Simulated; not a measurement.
# C2Ti2 at 3 levels of theory: results, times and hardware

C2Ti2 has 4 atoms, and is taken here with a charge of −1 and with spin multiplicity 2. A run at the PBE0-D4/def2-TZVPD level (170 basis functions) took 17 s, on 4 threads of an Intel Xeon Platinum 8488C (Sapphire Rapids), building on an earlier run. Every run below took under a minute.

Neighbour distances: Ti–Ti 1.88 Å, Ti–C 2.02 Å, C–C 1.28 Å. Single points, run with an electronic-structure code. Settings: def2-TZVPD (170 functions); unrestricted; no search from other starts; started from an earlier run. Each run used 4 threads of an Intel Xeon Platinum 8488C (Sapphire Rapids).
- PBE-D4: 6.5 s; energy −1774.44335 hartree
- r²SCAN-D4: 16 s; energy −1774.84956 hartree
- PBE0-D4: 17 s; energy −1774.43887 hartree

No ratio to PBE-D4 is drawn for r²SCAN-D4 or PBE0-D4, because of a start from an earlier run. The highest filled level lies above zero in at least one run, where the extra charge is then held only by the finite basis. ⟨S²⟩ of the unrestricted determinant reaches 1.02, against 0.75 for a pure spin state.

The PBE0-D4 run was launched with `dft run in.yaml --threads 4 --pin off --events-out ev --progress --plain --max-ram 3916MiB`.

Times are wall-clock times, each measured once on a host shared with other jobs, which makes it rough. The times of the program are those of a development build of December 2026. Results belong to these settings; their convergence is not shown here.
